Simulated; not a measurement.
# Ga2SiH5F at 4 levels of theory: results, times and hardware

Ga2SiH5F (SMILES [F][Ga+][GaH2-][SiH3]) has 9 atoms, and is taken here as neutral and with spin multiplicity 1. A run at the CCSD(T)/def2-SVP level (121 basis functions) finished in 11 s, on 2 threads of an Intel Xeon 6975P-C (Granite Rapids).

Neighbour distances include: Ga–Ga 2.69 Å, Ga–Si 2.45 Å, Ga–F 1.78 Å, Ga–H 1.59 Å. Single points, run with an electronic-structure code. Each run used 2 threads of an Intel Xeon 6975P-C (Granite Rapids).
- PBE0 (def2-TZVPD, 236 functions; also forces): 8.7 s; energy −4241.41310 hartree, HOMO–LUMO gap 5.33 eV, dipole 0.83 D
- MP2 (def2-TZVPP, 239 functions; 24 frozen orbitals): 6.0 s; energy −4238.70289 hartree, correlation energy −0.83677 hartree
- CCSD(T) (def2-SVP, 121 functions; 24 frozen orbitals): 11 s; energy −4237.89763 hartree, correlation energy −0.76115 hartree

No ratio to PBE0/def2-TZVPD is drawn for MP2/def2-TZVPP or CCSD(T)/def2-SVP, since the runs differ in settings.

Another geometry was used too. Neighbour distances include: Ga–Ga 2.95 Å, Ga–Si 2.40 Å, Ga–F 1.81 Å, Ga–H 1.63 to 1.64 Å. Single point, computed with an electronic-structure code. Settings: def2-SVP (121 functions); no search from other starts. r²SCAN-D4 took 1.1 s on 2 threads of an Intel Xeon 6975P-C (Granite Rapids). Result: energy −4241.31181 hartree, HOMO–LUMO gap 3.14 eV.

The CCSD(T)/def2-SVP run was launched with `dft run input.yaml --threads 2 --pin off --max-ram 4350MiB --events-out events.jsonl --progress --plain --runs-dir runs`.

Times are wall-clock times, each measured once on a host shared with other jobs, which makes it rough. The times of the program are those of a development build of December 2026. Unless noted, its times include a search for a lower state from other starts. Results belong to these settings; their convergence is not shown here.
